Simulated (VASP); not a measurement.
# GeSiN at 2 levels of theory: results, times and hardware

The system is a slab of composition GeSiN. A run at the r²SCAN-D3(BJ) level (3 atoms, 9×9×1 k mesh) needed 21 min in VASP, with 1 MPI rank on an AMD EPYC (Zen 5).

Cell: 3 atoms, edges of 3.921, 3.921 and 16.088 Å, angles of 90°, 90° and 120°. Single points with forces, stress, populations and fields on a grid, computed with VASP 6.6.1. Settings: a 9×9×1 k mesh; spin-polarised.
- PBE-D3(BJ) (plane waves to 520 eV with PAW (Ge_d, N, Si)): 9.0 min with 1 MPI rank on an Intel Xeon; no gap, largest force 1.545 eV/Å
- r²SCAN-D3(BJ) (plane waves to 580 eV with PAW (Ge_d, N, Si)): 21 min with 1 MPI rank on an AMD EPYC (Zen 5); no gap, largest force 1.937 eV/Å

No ratio is drawn from the two times, since the runs differ in hardware and settings. The forces show that the atoms are well away from equilibrium. The time of r²SCAN-D3(BJ) includes a first step with PBE, which took 8.5 min.

Each step of the r²SCAN-D3(BJ) run was launched with `mpirun -np 1 vasp_std > vasp.out`.

Each time is the wall time of a single run on a host shared with other jobs, which makes it rough. The results hold for the settings shown, and need not be converged.
